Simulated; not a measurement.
The cost of calculations on C4H2F2O2

C4H2F2O2 (SMILES O=C1C=CC(F)(F)O1) has 10 atoms, and is taken here as neutral and with spin multiplicity 3, which need not be its ground state. A run at the PBE0/def2-SVPD level (188 basis functions) took 10 s, on 2 threads of an Intel Xeon at 2.7 GHz. Every run below took under a minute.

Neighbour distances: C–F 1.35 Å, C–O 1.19 to 1.39 Å, C–C 1.34 to 1.51 Å, C–H 1.09 Å. Single point, computed with an electronic-structure code. Settings: def2-SVPD (188 functions); unrestricted. PBE0 took 10 s on 2 threads of an Intel Xeon at 2.7 GHz. Result: energy −502.75026 hartree.

Another geometry was used too. Neighbour distances: C–F 1.35 Å, C–O 1.18 to 1.38 Å, C–C 1.32 to 1.52 Å, C–H 1.07 Å. Single point, run with an electronic-structure code. Settings: def2-SVP (122 functions); unrestricted; no search from other starts. r²SCAN-D4 took 5.4 s on 2 threads of an Intel Xeon at 2.7 GHz. Result: energy −502.99671 hartree.

The PBE0/def2-SVPD run was launched with:
    dft run input.yaml --threads 2 --pin off --max-ram 4350MiB --events-out events.jsonl --progress --plain --runs-dir runs

Each time is the wall time of a single run on a shared host, where other jobs can slow it. The program was a development build of December 2026, and later builds may differ in speed. Unless noted, its times include a search for a lower state from other starts. The results hold for the settings shown, and need not be converged.
